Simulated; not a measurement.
# Au36C6H6: results and run times by method

The system is a slab of composition Au36C6H6. A run at the r²SCAN level (48 atoms, 4×4×1 k mesh) took 1.7 min, on 8 threads of an Intel Xeon 6975P-C (Granite Rapids). Every run below took under five minutes.

Cell: 48 atoms, edges of 8.655, 8.655 and 23.567 Å, angles of 90°, 90° and 60°. Single points with forces, run with an electronic-structure code. Settings: a 4×4×1 k mesh; no spin polarisation.
- PBE (plane waves to 420 eV with PAW): 8.0 s on one NVIDIA H100 GPU and 4 threads of an AMD EPYC 7R13 (Zen 3); no gap, largest force 0.421 eV/Å
- RPBE (plane waves to 420 eV with PAW): 9.8 s on one NVIDIA H100 GPU and 4 threads of an AMD EPYC 7R13 (Zen 3); no gap, largest force 0.608 eV/Å
- r²SCAN (plane waves to 500 eV with PAW): 1.7 min on 8 threads of an Intel Xeon 6975P-C (Granite Rapids); no gap, largest force 0.246 eV/Å
- r²SCAN (plane waves to 500 eV with PAW): 15 s on one NVIDIA H100 GPU and 4 threads of an AMD EPYC 7R13 (Zen 3); no gap, largest force 0.246 eV/Å

No ratio to PBE is drawn for r²SCAN (CPU) or r²SCAN (GPU), since the runs differ in hardware or settings.

The r²SCAN (CPU) run was launched with `dft run input.yaml --threads 8 --pin off --max-ram 15360MiB --backend cpu --events-out ev --progress --plain --runs-dir out`.

Each time is the wall time of a single run on a host shared with other jobs, which makes it rough. Other jobs may have used the GPU too. The program was a development build of December 2026, and later builds may differ in speed. Results belong to these settings; their convergence is not shown here.
